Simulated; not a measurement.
LiAlHOF: results and run times by method

LiAlHOF has 5 atoms, and is taken here as neutral and with spin multiplicity 1. A run at the CCSD(T)/def2-TZVPP level (137 basis functions) needed 15 s, on 2 threads of an Arm Neoverse V1.

Neighbour distances: Al–F 1.66 Å, Al–O 1.65 Å, Li–O 1.63 Å, Al–H 1.58 Å. Single points, computed with an electronic-structure code. Settings: def2-TZVPP (137 functions). Each run used 2 threads of an Arm Neoverse V1.

Method     Energy (hartree)  Correlation energy (hartree)  HOMO–LUMO gap (eV)  Wall time  Notes
PBE-D4     −425.54392        –                             –                   1.2 s
r²SCAN-D4  −425.77117        –                             –                   3.1 s
B3LYP-D4   −425.91811        –                             –                   1.7 s
PBE0-D4    −425.56626        –                             5.94                1.7 s
ωB97M-V    −425.81380        –                             –                   6.5 s
CCSD(T)    −425.15371        −0.64104                      –                   15 s       7 frozen orbitals

On like hardware and at like settings, r²SCAN-D4 took about 2.6 times as long as PBE-D4, ωB97M-V about 5.4 times and CCSD(T) about 12 times.

The CCSD(T) run was launched with:
    dft run in.yaml --threads 2 --pin off --events-out ev --progress --plain --max-ram 4352MiB

Each time is the wall time of a single run on a shared host, where other jobs can slow it. The program was a development build of December 2026, and later builds may differ in speed. Unless noted, its times include a search for a lower state from other starts. Results belong to these settings; their convergence is not shown here.
